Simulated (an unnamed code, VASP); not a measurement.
How long does G₀W₀@PBE take for CsCl?

The system is a crystal of composition CsCl. A run at the G₀W₀@PBE level (2 atoms, 4×4×4 k mesh) took 62 s in the unnamed code, on one NVIDIA H100 GPU and 2 threads of an AMD EPYC 7R13 (Zen 3).

Cell: 2 atoms, space group F-43m, edges of 5.523 Å, angles of 60°, 59.58 Å³ per atom. Single points, run with the unnamed code. Settings: no spin polarisation.

Method      Basis                               k mesh  Gap (eV)  Pressure (GPa)  Correlation energy (eV/atom)  Wall time  Hardware                                            Notes
PBE         PAW, 420 eV                         6×6×6   4.33      0.0             –                             1.1 s      4 threads, Arm Neoverse V1                          also forces, stress and bands on a path
r²SCAN      PAW, 500 eV                         6×6×6   4.93      0.0             –                             2.8 s      4 threads, Arm Neoverse V1                          also forces, stress, bands on a path and fields on a grid
HF          PAW, 420 eV                         4×4×4   11.53     1.0             –                             58 s       2 threads, Arm Neoverse V1                          also forces, stress, bands on a path and fields on a grid
HSE06       PAW, 420 eV                         4×4×4   5.51      0.0             –                             26 s       4 threads, Arm Neoverse V1                          also forces, stress and bands on a path
PBE0        PAW, 420 eV                         4×4×4   6.26      −0.1            –                             47 s       2 threads, Arm Neoverse V1                          also forces, stress and bands on a path
RPA@PBE     norm-conserving potentials, 789 eV  4×4×4   –         –               −11.671                       2.8 min    1 × NVIDIA H100 + 2 threads, AMD EPYC 7R13 (Zen 3)  response to 174 eV, extrapolated
G₀W₀@HSE06  PAW, 420 eV                         4×4×4   7.71      –               –                             90 s       1 × NVIDIA H100 + 2 threads, AMD EPYC 7R13 (Zen 3)  653 empty bands; screening to 180 eV; contour deformation
G₀W₀@PBE    PAW, 420 eV                         4×4×4   7.22      –               –                             62 s       1 × NVIDIA H100 + 2 threads, AMD EPYC 7R13 (Zen 3)  1267 empty bands; screening to 260 eV; contour deformation
G₀W₀@PBE0   PAW, 420 eV                         4×4×4   7.93      –               –                             65 s       1 × NVIDIA H100 + 2 threads, AMD EPYC 7R13 (Zen 3)  653 empty bands; screening to 180 eV; contour deformation

No ratio to PBE is drawn for the higher levels, since the runs differ in hardware or settings. The 7.71 eV of G₀W₀@HSE06 is a quasiparticle gap; its starting point has 5.51 eV.

The cell is the same as above. Single points, computed with VASP 6.6.1. Settings: a 4×4×4 k mesh; no spin polarisation.

Method    Basis                          Gap (eV)  Pressure (GPa)  Hardware                                                 Notes
PBE       PAW (Cl, Cs_sv), 500 eV        4.33      0.0             1 MPI rank, Intel Xeon Platinum 8259CL (Cascade Lake)
r²SCAN    PAW (Cl, Cs_sv), 550 eV        4.93      0.0             1 MPI rank, Intel Xeon Platinum 8259CL (Cascade Lake)    also fields on a grid
HF        PAW (Cl, Cs_sv), 400 eV        11.55     0.9             1 MPI rank, Intel Xeon Platinum 8488C (Sapphire Rapids)
HSE06     PAW (Cl, Cs_sv), 400 eV        5.51      −0.1            1 MPI rank, Intel Xeon Platinum 8259CL (Cascade Lake)
G₀W₀@PBE  PAW (Cl_GW, Cs_sv_GW), 500 eV  7.01      –               1 MPI rank, Intel Xeon Platinum 8259CL (Cascade Lake)    278 bands; screening to 100 eV; PRECFOCK = Fast

The 7.01 eV of G₀W₀@PBE is a quasiparticle gap; its starting point has 4.33 eV.

Starting cell: 2 atoms, space group F-43m, edges of 5.529 Å, angles of 60°, 59.77 Å³ per atom. Relaxations of cell and atoms, computed with the unnamed code. Settings: a 6×6×6 k mesh; no spin polarisation. Each one ran with 2 threads of an Arm Neoverse V1.

Method  Basis        Relaxed volume (Å³/atom)  Gap (eV)  Wall time
LDA     PAW, 420 eV  52.77                     4.20      5.4 s
r²SCAN  PAW, 500 eV  59.58                     4.93      9.1 s

No cost ratio is given, since the runs differ in settings.

The r²SCAN (unnamed code, relaxation) run was launched with:
    dft run input.yaml --threads 2 --pin off --max-ram 2211MiB --backend cpu --events-out ev --progress --plain --runs-dir out

Times are wall-clock times, each measured once on a shared host, where other jobs can slow it. Other jobs may have used the GPU too. The unnamed code was a development build of December 2026, and later builds may differ in speed. Gaps are read on the k mesh, which can miss the band edges. The results hold for the settings shown, and need not be converged.
